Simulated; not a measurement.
# How long does PBE0 take for In2N3?

In2N3 has 5 atoms, and is taken here with a charge of −1 and with spin multiplicity 3, which need not be its ground state. A geometry optimisation at the PBE0-D4/def2-SVPD level (124 basis functions) finished in 2.5 min, on 4 threads of an Arm Neoverse V1. Every run below took under five minutes.

Neighbour distances at the start: In–N 1.90 to 2.41 Å, N–N 1.20 Å. Geometry optimisation, run with an electronic-structure code. Settings: def2-SVPD (124 functions); unrestricted; no search from other starts; core potential. PBE0-D4 took 2.5 min on 4 threads of an Arm Neoverse V1. Result: energy −544.14443 hartree.

⟨S²⟩ of the unrestricted determinant reaches 2.66, against 2.00 for a pure spin state.

The geometry is the same as at the start above. Single point with forces, run with an electronic-structure code. Settings: def2-TZVPP (193 functions); restricted open-shell; no search from other starts; core potential. PBE took 12 s on 4 threads of an Arm Neoverse V1. Result: energy −544.32918 hartree.

The PBE0-D4/def2-SVPD run was launched with `dft run in.yaml --threads 4 --pin off --events-out ev --progress --plain --max-ram 4787MiB`.

Each time is the wall time of a single run on a host shared with other jobs, which makes it rough. The times of the program are those of a development build of December 2026. Results belong to these settings; their convergence is not shown here.
